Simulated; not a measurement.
# HfPb at 2 levels of theory: results, times and hardware

The system is a crystal of composition HfPb. A run at the r²SCAN level (8 atoms, 4×4×4 k mesh) needed 29 s, on 2 threads of an Arm Neoverse V2. Every run below took under ten minutes.

Starting cell: 8 atoms, space group Pnma, edges of 8.415, 4.210 and 5.116 Å, angles of 90°, 22.65 Å³ per atom. Relaxation of cell and atoms, computed with an electronic-structure code. Further output: fields on a grid. Settings: plane waves to 420 eV with PAW; a 4×8×8 k mesh; no spin polarisation. PBEsol took 9.6 min on 2 threads of an Arm Neoverse V2. Result: relaxed volume 22.88 Å³/atom, no gap.

Another cell: 8 atoms, space group Pnma, edges of 7.429, 4.087 and 5.656 Å, angles of 90°, 21.46 Å³ per atom. Single point with forces and stress, run with an electronic-structure code. Settings: plane waves to 500 eV with PAW; a 4×4×4 k mesh; no spin polarisation. r²SCAN took 29 s on 2 threads of an Arm Neoverse V2. Result: gap 0.07 eV, pressure 16.2 GPa, largest force 4.185 eV/Å.

The forces show that the atoms are well away from equilibrium.

The r²SCAN run was launched with `dft run input.yaml --threads 2 --pin off --max-ram 5120MiB --backend cpu --events-out ev --progress --plain --runs-dir out`.

Each time is the wall time of a single run on a host shared with other jobs, which makes it rough. The program was a development build of December 2026, and later builds may differ in speed. Gaps are read on the k mesh, which can miss the band edges. Results belong to these settings; their convergence is not shown here.
